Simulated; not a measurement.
# CH5ClFSi2 at 2 levels of theory: results, times and hardware

CH5ClFSi2 (SMILES F[SiH]1C[SiH2][Cl+]1) has 10 atoms, and is taken here with a charge of +1 and with spin multiplicity 3, which need not be its ground state. A run at the PBE0/def2-TZVPD level (254 basis functions) finished in 28 s, on 2 threads of an Intel Xeon 6975P-C (Granite Rapids). Every run below took under a minute.

Neighbour distances include: Si–Cl 2.25 to 2.27 Å, Si–F 1.59 Å, Si–C 1.85 to 1.87 Å, Si–H 1.47 to 1.48 Å. Single point, computed with an electronic-structure code. Settings: def2-TZVPD (254 functions); unrestricted. PBE0 took 28 s on 2 threads of an Intel Xeon 6975P-C (Granite Rapids). Result: energy −1179.30430 hartree.

Another geometry was used too. Neighbour distances include: Si–Cl 2.19 to 2.28 Å, Si–F 1.59 Å, Si–C 1.91 to 1.92 Å, Si–H 1.44 to 1.45 Å. Single point, computed with an electronic-structure code. Settings: def2-SVP (107 functions); unrestricted; no search from other starts. r²SCAN-D4 took 3.3 s on 2 threads of an Intel Xeon 6975P-C (Granite Rapids). Result: energy −1179.16493 hartree.

The PBE0/def2-TZVPD run was launched with `dft run input.yaml --threads 2 --pin off --max-ram 4350MiB --events-out events.jsonl --progress --plain --runs-dir runs`.

Each time is the wall time of a single run on a host shared with other jobs, which makes it rough. The times of the program are those of a development build of December 2026. Unless noted, its times include a search for a lower state from other starts. The results hold for the settings shown, and need not be converged.
